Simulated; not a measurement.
# Timings for C2H2ClFNa: MP2 and CCSD(T)

C2H2ClFNa has 7 atoms, and is taken here as neutral and with spin multiplicity 2. A run at the CCSD(T)/def2-SVP level (85 basis functions) took 42 s, on 1 thread of an Arm Neoverse V2. Every run below took under a minute.

Neighbour distances include: Na–Cl 2.46 Å, Na–F 2.26 Å, Na–C 2.72 Å, C–F 1.39 Å. Single points, computed with an electronic-structure code. Settings: unrestricted. Each one ran with 1 thread of an Arm Neoverse V2.
- MP2 (def2-TZVPP, 195 functions; 9 frozen orbitals): 12 s; energy −798.64722 hartree, correlation energy −0.89512 hartree
- CCSD(T) (def2-SVP, 85 functions; 9 frozen orbitals): 42 s; energy −797.94284 hartree, correlation energy −0.61687 hartree

No ratio is drawn from the two times, since the runs differ in settings. ⟨S²⟩ of the unrestricted determinant reaches 1.00, against 0.75 for a pure spin state.

The CCSD(T)/def2-SVP run was launched with `dft run input.yaml --threads 1 --pin off --max-ram 2610MiB --events-out events.jsonl --progress --plain --runs-dir runs`.

Times are wall-clock times, each measured once on a host shared with other jobs, which makes it rough. The program was a development build of December 2026, and later builds may differ in speed. Unless noted, its times include a search for a lower state from other starts. The results hold for the settings shown, and need not be converged.
